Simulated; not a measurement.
# Timings for Si3PH3: HF and r²SCAN

Si3PH3 (SMILES [Si]=P#[Si][SiH3]) has 7 atoms, and is taken here as neutral and with spin multiplicity 1. A run at the r²SCAN-D4/def2-SVP level (87 basis functions) needed 2.7 s, on 1 thread of an Arm Neoverse V2. Every run below took under ten seconds.

Neighbour distances: Si–P 2.10 to 2.23 Å, Si–Si 2.31 Å, Si–H 1.47 to 1.48 Å. Single points, run with an electronic-structure code. Hardware for each run: 1 thread of an Arm Neoverse V2.
- r²SCAN-D4 (def2-SVP, 87 functions; no search from other starts): 2.7 s; energy −1211.05348 hartree, HOMO–LUMO gap 1.12 eV
- HF (STO-3G, 39 functions): 0.32 s; energy −1195.30958 hartree

No cost ratio is given, since the runs differ in settings.

The r²SCAN-D4/def2-SVP run was launched with `dft run input.yaml --threads 1 --pin off --max-ram 2610MiB --events-out events.jsonl --progress --plain --runs-dir runs`.

Times are wall-clock times, each measured once on a host shared with other jobs, which makes it rough. The times of the program are those of a development build of December 2026. Unless noted, its times include a search for a lower state from other starts. The results hold for the settings shown, and need not be converged.
